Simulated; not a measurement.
How long does PBE0 take for C3H4AlGa?

C3H4AlGa has 9 atoms, and is taken here as neutral and with spin multiplicity 3, which need not be its ground state. A run at the PBE0/def2-TZVPD level (244 basis functions) needed 2.5 min, on 2 threads of an Intel Xeon at 2.5 GHz (Skylake/Cascade Lake). Every run below took under five minutes.

Neighbour distances include: Ga–C 2.03 Å, Al–C 1.92 to 1.95 Å, C–C 1.24 Å, Al–H 1.58 Å. Single point, computed with an electronic-structure code. Settings: def2-TZVPD (244 functions); unrestricted. PBE0 took 2.5 min on 2 threads of an Intel Xeon at 2.5 GHz (Skylake/Cascade Lake). Result: energy −2283.39303 hartree.

Another geometry was used too. Neighbour distances include: Ga–C 2.11 Å, Al–C 1.94 to 2.00 Å, C–C 1.24 Å, Al–H 1.56 Å. Single point, run with an electronic-structure code. Settings: def2-SVP (112 functions); unrestricted; no search from other starts. r²SCAN-D4 took 15 s on 2 threads of an Intel Xeon at 2.5 GHz (Skylake/Cascade Lake). Result: energy −2283.33459 hartree.

The PBE0/def2-TZVPD run was launched with:
    dft run input.yaml --threads 2 --pin off --max-ram 4350MiB --events-out events.jsonl --progress --plain --runs-dir runs

Each time is the wall time of a single run on a shared host, where other jobs can slow it. The program was a development build of December 2026, and later builds may differ in speed. Unless noted, its times include a search for a lower state from other starts. Results belong to these settings; their convergence is not shown here.
